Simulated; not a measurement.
# What r²SCAN and CCSD(T) cost for C6H9ClF

C6H9ClF (SMILES C[C+]1CCC(F)(Cl)C1) has 17 atoms, and is taken here with a charge of +1 and with spin multiplicity 1. A run at the CCSD(T)/def2-SVP level (161 basis functions) needed 67 s, on 4 threads of an Arm Neoverse V1. Every run below took under five minutes.

Neighbour distances: C–Cl 1.80 Å, C–F 1.34 Å, C–C 1.46 to 1.55 Å, C–H 1.10 to 1.12 Å. Single points, computed with an electronic-structure code. Each one ran with 4 threads of an Arm Neoverse V1.

| Method | Basis | Energy (hartree) | Correlation energy (hartree) | Wall time | Notes |
| --- | --- | --- | --- | --- | --- |
| MP2 | def2-TZVPP (385 functions) | −792.65556 | −1.40622 | 14 s | 12 frozen orbitals |
| CCSD(T) | def2-SVP (161 functions) | −791.94115 | −1.23157 | 67 s | 12 frozen orbitals |

No ratio is drawn from the two times, since the runs differ in settings.

Another geometry was used too. Neighbour distances: C–Cl 1.80 Å, C–F 1.35 Å, C–C 1.44 to 1.54 Å, C–H 1.09 to 1.10 Å. Single point, run with an electronic-structure code. Settings: def2-SVP (161 functions); no search from other starts. r²SCAN-D4 took 2.6 s on 4 threads of an Arm Neoverse V1. Result: energy −793.19504 hartree.

The CCSD(T)/def2-SVP run was launched with `dft run input.yaml --threads 4 --pin off --max-ram 7830MiB --events-out events.jsonl --progress --plain --runs-dir runs`.

Each time is the wall time of a single run on a shared host, where other jobs can slow it. The times of the program are those of a development build of December 2026. Unless noted, its times include a search for a lower state from other starts. The results hold for the settings shown, and need not be converged.
